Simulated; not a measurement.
# The cost of calculations on GaSiHOClF

GaSiHOClF has 6 atoms, and is taken here as neutral and with spin multiplicity 1. A run at the r²SCAN-D4/def2-SVP level (101 basis functions) took 3.6 s, on 1 thread of an Arm Neoverse V1. Every run below took under ten seconds.

Neighbour distances include: Ga–Cl 2.76 Å, Ga–F 1.93 Å, Si–Cl 2.06 Å, Si–O 1.50 Å. Single points, computed with an electronic-structure code. Hardware for each run: 1 thread of an Arm Neoverse V1.
- r²SCAN-D4 (def2-SVP, 101 functions; no search from other starts): 3.6 s; energy −2849.56167 hartree, HOMO–LUMO gap 4.76 eV
- HF (STO-3G, 47 functions): 3.3 s; energy −2813.44916 hartree

No ratio is drawn from the two times, since the runs differ in settings.

The r²SCAN-D4/def2-SVP run was launched with `dft run input.yaml --threads 1 --pin off --max-ram 2610MiB --events-out events.jsonl --progress --plain --runs-dir runs`.

Times are wall-clock times, each measured once on a shared host, where other jobs can slow it. The program was a development build of December 2026, and later builds may differ in speed. Unless noted, its times include a search for a lower state from other starts. The results hold for the settings shown, and need not be converged.
